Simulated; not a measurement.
# Timings for SiH2SeO: r²SCAN and PBE0

SiH2SeO (SMILES O[SiH]=[Se]) has 5 atoms, and is taken here as neutral and with spin multiplicity 3, which need not be its ground state. A run at the PBE0/def2-TZVPD level (158 basis functions) took 35 s, on 1 thread of an Arm Neoverse V2. Every run below took under a minute.

Neighbour distances: Si–Se 2.07 Å, Si–O 1.65 Å, Si–H 1.48 Å, O–H 0.97 Å. Single point, run with an electronic-structure code. Settings: def2-TZVPD (158 functions); unrestricted. PBE0 took 35 s on 1 thread of an Arm Neoverse V2. Result: energy −2766.97447 hartree.

Another geometry was used too. Neighbour distances: Si–Se 2.10 Å, Si–O 1.61 Å, Si–H 1.44 Å, O–H 0.95 Å. Single point, computed with an electronic-structure code. Settings: def2-SVP (74 functions); unrestricted; no search from other starts. r²SCAN-D4 took 9.0 s on 1 thread of an Arm Neoverse V2. Result: energy −2766.89370 hartree.

The PBE0/def2-TZVPD run was launched with `dft run input.yaml --threads 1 --pin off --max-ram 2610MiB --events-out events.jsonl --progress --plain --runs-dir runs`.

Times are wall-clock times, each measured once on a shared host, where other jobs can slow it. The times of the program are those of a development build of December 2026. Unless noted, its times include a search for a lower state from other starts. Results belong to these settings; their convergence is not shown here.
